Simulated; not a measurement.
Si62As at 5 levels of theory: results, times and hardware

The system is a supercell of composition Si62As with a charge of −1 per cell. A run at the HSE06 level (63 atoms, 1×1×1 shifted k mesh) took 33 s, on one NVIDIA H100 GPU and 4 threads of an AMD EPYC 7R13 (Zen 3).

Cell: 63 atoms, edges of 10.866 Å, angles of 90°, 20.36 Å³ per atom. Single points with forces, populations and analysis of states, computed with an electronic-structure code. Settings: a 1×1×1 shifted k mesh; no spin polarisation; symmetry off.

Method  Basis        Gap (eV)  Largest force (eV/Å)  Wall time  Hardware
LDA     PAW, 420 eV  0.34      0.114                 5.4 s      1 × NVIDIA H100 + 2 threads, AMD EPYC 7R13 (Zen 3)
PBE     PAW, 420 eV  0.36      0.055                 5.3 s      1 × NVIDIA H100 + 2 threads, AMD EPYC 7R13 (Zen 3)
r²SCAN  PAW, 500 eV  0.44      0.378                 9.8 s      1 × NVIDIA H100 + 2 threads, AMD EPYC 7R13 (Zen 3)
HSE06   PAW, 420 eV  0.77      0.416                 33 s       1 × NVIDIA H100 + 4 threads, AMD EPYC 7R13 (Zen 3)
PBE0    PAW, 420 eV  1.42      0.461                 32 s       1 × NVIDIA H100 + 2 threads, AMD EPYC 7R13 (Zen 3)

No ratio to PBE is drawn for r²SCAN, HSE06 or PBE0, because of different hardware or settings or a GPU on a shared host. The gap is 0.41 eV wider with HSE06 than with PBE.

The HSE06 run was launched with:
    dft run in.yaml --threads 4 --pin off --max-ram 42750MiB --runs-dir r --events-out ev --progress --plain --backend cuda --devices 0, --max-vram 37GiB

Times are wall-clock times, each measured once on a shared host, where other jobs can slow it. Other jobs may have used the GPU too. The times of the program are those of a development build of December 2026. Gaps lie between the cell's highest filled and lowest empty level on the k mesh. Results belong to these settings; their convergence is not shown here.
